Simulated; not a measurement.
# CH2ClGe at 4 levels of theory: results, times and hardware

CH2ClGe (SMILES [CH2]1[Cl]->[Ge]1) has 5 atoms, and is taken here as neutral and with spin multiplicity 2. A run at the CCSD(T)/def2-SVP level (74 basis functions) needed 11 s, on 1 thread of an Arm Neoverse V1.

Neighbour distances: Ge–Cl 2.66 Å, Ge–C 2.05 Å, C–Cl 1.86 Å, C–H 1.09 Å. Single points, run with an electronic-structure code. Settings: unrestricted. Each run used 1 thread of an Arm Neoverse V1.

| Method | Basis | Energy (hartree) | Correlation energy (hartree) | Dipole (D) | Wall time | Notes |
| --- | --- | --- | --- | --- | --- | --- |
| PBE0 | def2-TZVPD (155 functions) | −2576.02335 | – | 1.59 | 13 s | also forces |
| MP2 | def2-TZVPP (149 functions) | −2574.44991 | −0.57032 | – | 22 s | 15 frozen orbitals |
| CCSD(T) | def2-SVP (74 functions) | −2573.91747 | −0.50614 | – | 11 s | 15 frozen orbitals |

No ratio to PBE0/def2-TZVPD is drawn for MP2/def2-TZVPP or CCSD(T)/def2-SVP, since the runs differ in settings.

Another geometry was used too. Neighbour distances: Ge–Cl 2.45 Å, Ge–C 2.04 Å, C–Cl 1.80 Å, C–H 1.09 Å. Single point, run with an electronic-structure code. Settings: def2-SVP (74 functions); unrestricted; no search from other starts. r²SCAN-D4 took 4.5 s on 1 thread of an Arm Neoverse V1. Result: energy −2575.95707 hartree.

The CCSD(T)/def2-SVP run was launched with `dft run input.yaml --threads 1 --pin off --max-ram 2610MiB --events-out events.jsonl --progress --plain --runs-dir runs`.

Times are wall-clock times, each measured once on a shared host, where other jobs can slow it. The times of the program are those of a development build of December 2026. Unless noted, its times include a search for a lower state from other starts. The results hold for the settings shown, and need not be converged.
